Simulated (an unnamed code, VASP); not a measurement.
# TaNiN2: PBE and r²SCAN

The system is a crystal of composition TaNiN2. A relaxation of cell and atoms at the r²SCAN level (4 atoms, 18×18×18 k mesh) took 20 min in the unnamed code, on 1 thread of an Arm Neoverse V2.

Starting cell: 4 atoms, space group R-3m, edges of 6.001 Å, angles of 30°, 11.93 Å³ per atom. Relaxation of cell and atoms, run with the unnamed code. Further output: populations. Settings: plane waves to 500 eV with PAW; an 18×18×18 k mesh; spin-polarised. r²SCAN took 20 min on 1 thread of an Arm Neoverse V2. Result: relaxed volume 12.22 Å³/atom, no gap, net moment 1.00 μB.

Starting cell: 4 atoms, space group R-3m, edges of 3.081, 3.081 and 5.982 Å, angles of 104.9°, 90° and 120°, 11.74 Å³ per atom. Relaxation of cell and atoms, run with VASP 6.6.1. Settings: plane waves to 600 eV with PAW (N, Ni, Ta_pv); a 7×7×7 k mesh; no spin polarisation; PBE. Result: relaxed volume 12.32 Å³/atom, no gap.

The r²SCAN run was launched with `dft run input.yaml --threads 1 --pin off --max-ram 2560MiB --backend cpu --events-out ev --progress --plain --runs-dir out`.

Each time is the wall time of a single run on a shared host, where other jobs can slow it. The times of the unnamed code are those of a development build of December 2026. With spin, its times can include a search for a lower state. Some runs may not have reached the lowest state. Results belong to these settings; their convergence is not shown here.
